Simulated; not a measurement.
# How long does CCSD(T) take for C2H5ClGeO?

C2H5ClGeO (SMILES O[C]1(Cl)[CH2][GeH2]1) has 10 atoms, and is taken here as neutral and with spin multiplicity 1. A run at the CCSD(T)/def2-TZVPP level (253 basis functions) finished in 2.5 min, on 4 threads of an Intel Xeon Platinum 8259CL (Cascade Lake).

Neighbour distances include: Ge–C 1.96 to 1.97 Å, C–Cl 1.79 Å, C–O 1.37 Å, C–C 1.51 Å. Single points, computed with an electronic-structure code. Hardware for each run: 4 threads of an Intel Xeon Platinum 8259CL (Cascade Lake).

| Method | Basis | Energy (hartree) | Correlation energy (hartree) | HOMO–LUMO gap (eV) | Dipole (D) | Wall time | Notes |
| --- | --- | --- | --- | --- | --- | --- | --- |
| LDA | def2-TZVPP (253 functions) | −2685.76140 | – | 4.30 | – | 1.5 s |  |
| revPBE-D4 | def2-TZVPP (253 functions) | −2691.40431 | – | 4.35 | – | 2.2 s |  |
| B97M-V | def2-TZVPP (253 functions) | −2691.14022 | – | 4.72 | – | 8.0 s |  |
| r²SCAN-D4 | def2-TZVPP (253 functions) | −2691.54830 | – | 4.73 | 1.87 | 4.8 s | also forces |
| HSE06-D4 | def2-TZVPP (253 functions) | −2691.07282 | – | 5.51 | – | 4.3 s |  |
| LC-ωPBE | def2-TZVPP (253 functions) | −2691.17288 | – | 10.95 | – | 3.1 s |  |
| PBE0-D4 | def2-TZVPP (253 functions) | −2691.08836 | – | 6.28 | – | 3.9 s |  |
| B2PLYP | def2-TZVPP (253 functions) | −2691.04476 | – | – | – | 7.0 s | 17 frozen orbitals |
| MP2 | def2-QZVPP (480 functions) | −2689.79032 | −1.35224 | – | – | 29 s | 17 frozen orbitals |
| RPA@PBE | def2-TZVPP (253 functions) | −2689.92741 | −1.62426 | – | – | 5.5 s | 17 frozen orbitals |
| CCSD(T) | def2-TZVPP (253 functions) | −2689.48091 | −1.10461 | – | – | 2.5 min | 17 frozen orbitals |

With matching settings and hardware, B2PLYP/def2-TZVPP took about 4.7 times as long as LDA/def2-TZVPP, RPA@PBE/def2-TZVPP about 3.7 times and CCSD(T)/def2-TZVPP about 100 times. No ratio to LDA/def2-TZVPP is drawn for r²SCAN-D4/def2-TZVPP or MP2/def2-QZVPP, since the runs differ in settings.

The CCSD(T)/def2-TZVPP run was launched with `dft run in.yaml --threads 4 --pin off --events-out ev --progress --plain --max-ram 10444MiB`.

Times are wall-clock times, each measured once on a host shared with other jobs, which makes it rough. The times of the program are those of a development build of December 2026. Unless noted, its times include a search for a lower state from other starts. The results hold for the settings shown, and need not be converged.
